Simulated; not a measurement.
# How long does CCSD(T) take for CH3LiOSe?

CH3LiOSe has 7 atoms, and is taken here as neutral and with spin multiplicity 1. A run at the CCSD(T)/def2-TZVPP level (171 basis functions) took 74 s, on 2 threads of an Arm Neoverse V2. Every run below took under five minutes.

Neighbour distances include: Se–O 1.71 Å, C–Se 1.75 Å, Li–Se 2.56 Å, Li–O 1.72 Å. Single points, computed with an electronic-structure code. Settings: def2-TZVPP (171 functions). Each one ran with 2 threads of an Arm Neoverse V2.

| Method | Energy (hartree) | Correlation energy (hartree) | HOMO–LUMO gap (eV) | Wall time | Notes |
| --- | --- | --- | --- | --- | --- |
| PBE-D4 | −2523.69061 | – | – | 2.4 s |  |
| r²SCAN-D4 | −2524.11981 | – | – | 5.5 s |  |
| B3LYP-D4 | −2524.24710 | – | – | 3.2 s |  |
| PBE0-D4 | −2523.76246 | – | 4.28 | 2.8 s |  |
| ωB97M-V | −2523.99872 | – | – | 11 s |  |
| CCSD(T) | −2522.52358 | −0.80266 | – | 74 s | 11 frozen orbitals |

With matching settings and hardware, r²SCAN-D4 took about 2.3 times as long as PBE-D4, ωB97M-V about 4.5 times and CCSD(T) about 31 times.

The CCSD(T) run was launched with `dft run in.yaml --threads 2 --pin off --events-out ev --progress --plain --max-ram 4352MiB`.

Each time is the wall time of a single run on a host shared with other jobs, which makes it rough. The program was a development build of December 2026, and later builds may differ in speed. Unless noted, its times include a search for a lower state from other starts. The results hold for the settings shown, and need not be converged.
